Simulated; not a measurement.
# How long does B97M-V take for C8H16O2Ti?

C8H16O2Ti (SMILES CC1=CC(C)=[O+][Ti-]([CH3])([CH3])([CH3])[O]1) has 27 atoms, and is taken here as neutral and with spin multiplicity 3, which need not be its ground state. A run at the B97M-V/pcseg-2 level (580 basis functions) needed 2.0 min, on one NVIDIA H100 GPU and 11 threads of an AMD EPYC 7R13 (Zen 3). Every run below took under five minutes.

Neighbour distances include: Ti–O 2.01 Å, Ti–C 2.06 to 2.09 Å, C–O 1.27 Å, C–C 1.39 to 1.49 Å. Single points with forces, computed with an electronic-structure code.
- B97M-V (pcseg-2, 580 functions; restricted open-shell): 2.0 min on one NVIDIA H100 GPU and 11 threads of an AMD EPYC 7R13 (Zen 3); energy −1314.27596 hartree, dipole 3.33 D
- B2GP-PLYP (6-31G*, 206 functions; 15 frozen orbitals; unrestricted): 75 s on 11 threads of an AMD EPYC 7R13 (Zen 3); energy −1313.33717 hartree

No ratio is drawn from the two times, since the runs differ in hardware and settings.

The B97M-V/pcseg-2 run was launched with `dft run in.yaml --threads 11 --pin off --events-out ev --progress --plain --max-ram 174080MiB --backend cuda --devices 0, --max-vram 75GiB`.

Times are wall-clock times, each measured once on a shared host, where other jobs can slow it. The times of the program are those of a development build of December 2026. Unless noted, its times include a search for a lower state from other starts. The results hold for the settings shown, and need not be converged.
